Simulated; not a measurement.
C3H7BN2 at 8 levels of theory: results, times and hardware

C3H7BN2 (SMILES BNC=NC=C) has 13 atoms, and is taken here as neutral and with spin multiplicity 1. A run at the CCSD(T)/def2-TZVPP level (284 basis functions) took 5.6 min, on 4 threads of an Arm Neoverse V1. Every run below took under ten minutes.

Neighbour distances include: C–N 1.26 to 1.39 Å, B–N 1.41 Å, C–C 1.33 Å, N–H 1.01 Å. Single points, run with an electronic-structure code. Each one ran with 4 threads of an Arm Neoverse V1.

Method     Basis                       Energy (hartree)  Correlation energy (hartree)  HOMO–LUMO gap (eV)  Dipole (D)  Wall time  Notes
PBE-D4     def2-TZVPP (284 functions)  −252.64655        –                             3.39                2.57        3.6 s      also forces
r²SCAN-D4  def2-TZVPP (284 functions)  −252.81904        –                             3.81                2.60        5.5 s      also forces
B3LYP-D4   def2-TZVPP (284 functions)  −252.99868        –                             5.04                2.61        5.5 s      also forces
PBE0-D4    def2-TZVPP (284 functions)  −252.66664        –                             5.46                –           3.4 s
ωB97X-V    def2-TZVPP (284 functions)  −252.89108        –                             9.89                –           9.0 s
B2PLYP     def2-TZVPP (284 functions)  −252.75122        –                             –                   –           7.5 s      6 frozen orbitals
MP2        def2-QZVPP (552 functions)  −252.41464        −1.05126                      –                   –           46 s       6 frozen orbitals
CCSD(T)    def2-TZVPP (284 functions)  −252.42501        −1.07320                      –                   –           5.6 min    6 frozen orbitals

On like hardware and at like settings, r²SCAN-D4/def2-TZVPP took about 1.5 times as long as PBE-D4/def2-TZVPP, and B3LYP-D4/def2-TZVPP about 1.5 times. No ratio to PBE-D4/def2-TZVPP is drawn for the other higher levels, since the runs differ in settings.

The CCSD(T)/def2-TZVPP run was launched with:
    dft run in.yaml --threads 4 --pin off --events-out ev --progress --plain --max-ram 10444MiB

Each time is the wall time of a single run on a host shared with other jobs, which makes it rough. The program was a development build of December 2026, and later builds may differ in speed. Unless noted, its times include a search for a lower state from other starts. Results belong to these settings; their convergence is not shown here.
